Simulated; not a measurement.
# C6H17NSi: results and run times by method

C6H17NSi has 25 atoms, and is taken here as neutral and with spin multiplicity 3, which need not be its ground state. A run at the PBE0-D4/def2-TZVP level (356 basis functions) took 69 s, on 4 threads of an Intel Xeon at 2.5 GHz. Every run below took under five minutes.

Neighbour distances include: Si–N 1.77 Å, Si–C 1.89 to 1.90 Å, C–N 1.45 to 1.46 Å, C–C 1.54 Å. Single points, run with an electronic-structure code. Settings: def2-TZVP (356 functions); unrestricted; no search from other starts. Each run used 4 threads of an Intel Xeon at 2.5 GHz.

| Method | Energy (hartree) | Wall time | Notes |
| --- | --- | --- | --- |
| PBE-D4 | −582.54754 | 23 s | started from an earlier run |
| r²SCAN-D4 | −582.87752 | 38 s | started from an earlier run |
| PBE0-D4 | −582.61007 | 69 s |  |

No ratio to PBE-D4 is drawn for r²SCAN-D4 or PBE0-D4, because of different settings or a start from an earlier run.

The PBE0-D4 run was launched with `dft run in.yaml --threads 4 --pin off --events-out ev --progress --plain --max-ram 4787MiB`.

Times are wall-clock times, each measured once on a host shared with other jobs, which makes it rough. The times of the program are those of a development build of December 2026. The results hold for the settings shown, and need not be converged.
